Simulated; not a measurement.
# What r²SCAN and CCSD(T) cost for Si2HBrCl

Si2HBrCl (SMILES Cl[SiH][Si]Br) has 5 atoms, and is taken here as neutral and with spin multiplicity 2. A run at the CCSD(T)/def2-SVP level (91 basis functions) finished in 10 s, on 2 threads of an Intel Xeon 6975P-C (Granite Rapids).

Neighbour distances: Si–Br 2.30 Å, Si–Cl 2.07 Å, Si–Si 2.34 Å, Si–H 1.49 Å. Single points, run with an electronic-structure code. Settings: unrestricted. Each run used 2 threads of an Intel Xeon 6975P-C (Granite Rapids).
- PBE0 (def2-TZVPD, 198 functions; also forces): 13 s; energy −3613.30624 hartree, dipole 1.86 D
- MP2 (def2-TZVPP, 188 functions; 24 frozen orbitals): 11 s; energy −3611.07766 hartree, correlation energy −0.65878 hartree
- CCSD(T) (def2-SVP, 91 functions; 24 frozen orbitals): 10 s; energy −3610.31166 hartree, correlation energy −0.57515 hartree

No ratio to PBE0/def2-TZVPD is drawn for MP2/def2-TZVPP or CCSD(T)/def2-SVP, since the runs differ in settings.

Another geometry was used too. Neighbour distances: Si–Br 2.35 Å, Si–Cl 2.07 Å, Si–Si 2.22 Å, Si–H 1.48 Å. Single point, computed with an electronic-structure code. Settings: def2-SVP (91 functions); unrestricted; no search from other starts. r²SCAN-D4 took 2.0 s on 2 threads of an Intel Xeon 6975P-C (Granite Rapids). Result: energy −3613.22812 hartree.

The CCSD(T)/def2-SVP run was launched with `dft run input.yaml --threads 2 --pin off --max-ram 4350MiB --events-out events.jsonl --progress --plain --runs-dir runs`.

Times are wall-clock times, each measured once on a shared host, where other jobs can slow it. The program was a development build of December 2026, and later builds may differ in speed. Unless noted, its times include a search for a lower state from other starts. Results belong to these settings; their convergence is not shown here.
